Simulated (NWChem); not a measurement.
# What HF and B3LYP cost for C3H8MgO

C3H8MgO (SMILES C[CH](C)[Mg][OH]) has 13 atoms, and is taken here as neutral and with spin multiplicity 1. A run at the B3LYP/6-31G* level (95 basis functions) finished in 35 s in NWChem, on 1 thread of an Intel Xeon Platinum 8375C (Ice Lake). Every run below took under a minute.

Neighbour distances include: Mg–O 1.77 Å, Mg–C 2.11 Å, C–C 1.53 Å, O–H 0.95 Å. Single points with forces, computed with NWChem 7.3.0. Hardware for each run: 1 thread of an Intel Xeon Platinum 8375C (Ice Lake).

| Method | Basis | Energy (hartree) | HOMO–LUMO gap (eV) | Dipole (D) | Wall time | Notes |
| --- | --- | --- | --- | --- | --- | --- |
| HF | 3-21G (65 functions) | −390.55158 | 10.93 | 0.91 | 6.0 s |  |
| B3LYP | 6-31G* (95 functions) | −394.46105 | – | 0.37 | 35 s | Cartesian functions |

No ratio is drawn from the two times, since the runs differ in settings.

The B3LYP/6-31G* run was launched with `nwchem m1.nw > m1.out`.

Each time is the wall time of a single run on a shared host, where other jobs can slow it. Results belong to these settings; their convergence is not shown here.
